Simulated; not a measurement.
# C8H20N2Si2: results and run times by method

C8H20N2Si2 has 32 atoms, and is taken here with a charge of +1 and with spin multiplicity 2. A run at the LC-ωPBE/def2-TZVPD level (636 basis functions) took 7.0 s, on one NVIDIA H100 GPU and 11 threads of an AMD EPYC 7R13 (Zen 3). Every run below took under a minute.

Neighbour distances include: Si–N 1.77 to 1.79 Å, Si–C 1.78 to 1.95 Å, C–N 1.21 to 1.28 Å, C–C 1.48 Å. The geometry need not be a minimum. Single point, computed with an electronic-structure code. Settings: def2-TZVPD (636 functions); restricted open-shell. LC-ωPBE took 7.0 s on one NVIDIA H100 GPU and 11 threads of an AMD EPYC 7R13 (Zen 3). Result: energy −1004.83858 hartree.

Another geometry was used too. Neighbour distances include: Si–N 1.97 Å, Si–C 2.09 to 2.10 Å, C–N 1.41 Å, C–C 1.66 Å. The geometry need not be a minimum. Single point, computed with an electronic-structure code. Settings: 6-31G (156 functions); unrestricted. B2GP-PLYP (20 frozen orbitals) took 16 s on 11 threads of an AMD EPYC 7R13 (Zen 3). Result: energy −1003.42654 hartree.

⟨S²⟩ of the unrestricted determinant reaches 1.27, against 0.75 for a pure spin state.

The LC-ωPBE/def2-TZVPD run was launched with `dft run in.yaml --threads 11 --pin off --events-out ev --progress --plain --max-ram 110592MiB --backend cuda --devices 0, --max-vram 75GiB`.

Each time is the wall time of a single run on a host shared with other jobs, which makes it rough. The program was a development build of December 2026, and later builds may differ in speed. Unless noted, its times include a search for a lower state from other starts. Results belong to these settings; their convergence is not shown here.
